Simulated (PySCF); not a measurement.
# The cost of calculations on C5H10Si

C5H10Si (SMILES C=CC[SiH]1CC1) has 16 atoms, and is taken here as neutral and with spin multiplicity 1. An NMR calculation at the PBE0/pcSseg-1 level (159 basis functions) needed 26 s in PySCF, on 1 thread of an Arm Neoverse V1. Every run below took under a minute.

Neighbour distances: Si–C 1.88 to 1.90 Å, C–C 1.32 to 1.54 Å, Si–H 1.45 Å, C–H 1.08 to 1.09 Å. NMR calculation with field gradients and fields on a grid, computed with PySCF 2.14.0 (with in-house routines). Settings: pcSseg-1 (159 functions); density fitting. PBE0 took 26 s on 1 thread of an Arm Neoverse V1. Result: mean C shielding 131.4 ppm, mean H shielding 29.20 ppm, HOMO–LUMO gap 6.78 eV.

Neighbour distances: Si–C 1.88 to 1.90 Å, C–C 1.32 to 1.54 Å, Si–H 1.45 Å, C–H 1.08 to 1.09 Å. TDDFT calculation with polarisability, computed with PySCF 2.14.0 (with in-house routines). Settings: Sadlej pVTZ (242 functions); density fitting; continuum solvent, acetone. revPBE (1 singlet and 5 triplets) took 22 s on 1 thread of an Arm Neoverse V2. Result: lowest singlet excitation 4.78 eV, HOMO–LUMO gap 4.59 eV.

Each time is the wall time of a single run on a host shared with other jobs, which makes it rough. The results hold for the settings shown, and need not be converged.
